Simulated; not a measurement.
# How long does CCSD(T) take for C3H10GeO?

C3H10GeO has 15 atoms, and is taken here as neutral and with spin multiplicity 1. A run at the CCSD(T)/def2-SVP level (138 basis functions) needed 24 s, on 4 threads of an Arm Neoverse V2, building on an earlier run. Every run below took under a minute.

Neighbour distances include: Ge–O 1.79 Å, Ge–C 1.94 to 1.95 Å, C–O 1.39 Å, Ge–H 1.55 Å. Single points, computed with an electronic-structure code. Settings: no search from other starts; started from an earlier run. Each run used 4 threads of an Arm Neoverse V2.

| Method | Basis | Energy (hartree) | Correlation energy (hartree) | HOMO–LUMO gap (eV) | Dipole (D) | Wall time | Notes |
| --- | --- | --- | --- | --- | --- | --- | --- |
| BLYP-D4 | def2-TZVP (232 functions) | −2272.64640 | – | 6.07 | – | 2.3 s |  |
| PBE-D4 | def2-TZVP (232 functions) | −2272.09801 | – | 6.16 | 1.20 | 2.7 s | also forces |
| r²SCAN-D4 | def2-TZVP (232 functions) | −2272.54215 | – | 6.90 | – | 4.7 s |  |
| PBE0-D4 | def2-TZVP (232 functions) | −2272.17737 | – | 8.50 | – | 3.5 s |  |
| ωB97M-V | def2-TZVP (232 functions) | −2272.44099 | – | 12.27 | – | 11 s |  |
| PBE-QIDH | def2-TZVP (232 functions) | −2271.81026 | – | – | – | 6.5 s | 13 frozen orbitals |
| MP2 | def2-TZVP (232 functions) | −2270.76264 | −1.00721 | – | – | 3.4 s | 13 frozen orbitals |
| CCSD(T) | def2-SVP (138 functions) | −2270.20000 | −0.93281 | – | – | 24 s | 13 frozen orbitals |

No ratio to PBE-D4/def2-TZVP is drawn for the higher levels, since the runs differ in settings.

The CCSD(T)/def2-SVP run was launched with `dft run in.yaml --threads 4 --pin off --events-out ev --progress --plain --max-ram 4787MiB`.

Times are wall-clock times, each measured once on a host shared with other jobs, which makes it rough. The times of the program are those of a development build of December 2026. The results hold for the settings shown, and need not be converged.
